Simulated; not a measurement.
# What PBE and CCSD(T) cost for C4H7NS

C4H7NS (SMILES C#CC(C)(N)S) has 13 atoms, and is taken here as neutral and with spin multiplicity 1. A run at the CCSD(T)/def2-TZVPP level (295 basis functions) finished in 9.5 min, on 4 threads of an AMD EPYC 7B13 (Zen 3). Every run below took under ten minutes.

Neighbour distances include: C–S 1.84 Å, C–N 1.45 Å, C–C 1.20 to 1.52 Å, S–H 1.34 Å. Single points, run with an electronic-structure code. Each run used 4 threads of an AMD EPYC 7B13 (Zen 3).

| Method | Basis | Energy (hartree) | Correlation energy (hartree) | HOMO–LUMO gap (eV) | Dipole (D) | Wall time | Notes |
| --- | --- | --- | --- | --- | --- | --- | --- |
| PBE-D4 | def2-TZVPP (295 functions) | −609.16227 | – | 4.98 | 1.65 | 3.3 s | also forces |
| r²SCAN-D4 | def2-TZVPP (295 functions) | −609.44681 | – | 5.52 | 1.72 | 4.9 s | also forces |
| B3LYP-D4 | def2-TZVPP (295 functions) | −609.64068 | – | 6.79 | 1.64 | 6.0 s | also forces |
| PBE0-D4 | def2-TZVPP (295 functions) | −609.21274 | – | 7.29 | – | 3.8 s |  |
| ωB97X-V | def2-TZVPP (295 functions) | −609.47686 | – | 11.86 | – | 8.0 s |  |
| B2PLYP | def2-TZVPP (295 functions) | −609.28826 | – | – | – | 8.0 s | 10 frozen orbitals |
| MP2 | def2-QZVPP (565 functions) | −608.67724 | −1.11256 | – | – | 32 s | 10 frozen orbitals |
| CCSD(T) | def2-TZVPP (295 functions) | −608.67988 | −1.13575 | – | – | 9.5 min | 10 frozen orbitals |

At the same numerical settings on the same kind of machine, r²SCAN-D4/def2-TZVPP took about 1.5 times as long as PBE-D4/def2-TZVPP, and B3LYP-D4/def2-TZVPP about 1.8 times. No ratio to PBE-D4/def2-TZVPP is drawn for the other higher levels, since the runs differ in settings.

The CCSD(T)/def2-TZVPP run was launched with `dft run in.yaml --threads 4 --pin off --events-out ev --progress --plain --max-ram 10444MiB`.

Times are wall-clock times, each measured once on a host shared with other jobs, which makes it rough. The times of the program are those of a development build of December 2026. Unless noted, its times include a search for a lower state from other starts. The results hold for the settings shown, and need not be converged.
